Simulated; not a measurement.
NaGaSi3H6 at 2 levels of theory: results, times and hardware

NaGaSi3H6 has 11 atoms, and is taken here as neutral and with spin multiplicity 1. A run at the r²SCAN-D4/def2-SVP level (131 basis functions) finished in 12 s, on 2 threads of an AMD EPYC (Zen 3). Every run below took under a minute.

Neighbour distances include: Ga–Si 2.61 Å, Si–Si 2.29 to 2.36 Å, Na–Si 2.86 Å, Si–H 1.47 to 1.51 Å. Single points, computed with an electronic-structure code. Hardware for each run: 2 threads of an AMD EPYC (Zen 3).

Method     Basis                     Energy (hartree)  Wall time  Notes
r²SCAN-D4  def2-SVP (131 functions)  −2958.47360       12 s       no search from other starts
HF         STO-3G (60 functions)     −2920.83361       12 s

No ratio is drawn from the two times, since the runs differ in settings.

The r²SCAN-D4/def2-SVP run was launched with:
    dft run input.yaml --threads 2 --pin off --max-ram 4350MiB --events-out events.jsonl --progress --plain --runs-dir runs

Times are wall-clock times, each measured once on a shared host, where other jobs can slow it. The program was a development build of December 2026, and later builds may differ in speed. Unless noted, its times include a search for a lower state from other starts. Results belong to these settings; their convergence is not shown here.
